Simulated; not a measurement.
# What PBE and HSE06 cost for Si126As2

The system is a supercell of composition Si126As2 with a charge of +2 per cell. A run at the HSE06 level (128 atoms, 1×1×1 shifted k mesh) finished in 64 s, on one NVIDIA H100 GPU and 5 threads of an AMD EPYC 7R13 (Zen 3), building on an earlier run.

Cell: 128 atoms, edges of 15.471 Å, angles of 60°, 20.46 Å³ per atom. Single points with forces, run with an electronic-structure code. Settings: no spin polarisation. Each run used one NVIDIA H100 GPU and 5 threads of an AMD EPYC 7R13 (Zen 3).

| Method | Basis | k mesh | Gap (eV) | Largest force (eV/Å) | Wall time | Notes |
| --- | --- | --- | --- | --- | --- | --- |
| PBE | PAW (an earlier set), 420 eV | 2×2×2 shifted | 0.58 | 0.048 | 42 s | started from an earlier run; also populations and analysis of states |
| r²SCAN | PAW (an earlier set), 500 eV | 2×2×2 shifted | 0.75 | 0.089 | 21 s |  |
| HSE06 | PAW (an earlier set), 420 eV | 1×1×1 shifted | 1.18 | 0.177 | 64 s | started from an earlier run; also populations and analysis of states |

No ratio to PBE is drawn for r²SCAN or HSE06, since the runs differ in settings.

Times are wall-clock times, each measured once on a host shared with other jobs, which makes it rough. Other jobs may have used the GPU too. The times of the program are those of a development build of December 2026. Gaps lie between the cell's highest filled and lowest empty level on the k mesh. The results hold for the settings shown, and need not be converged.
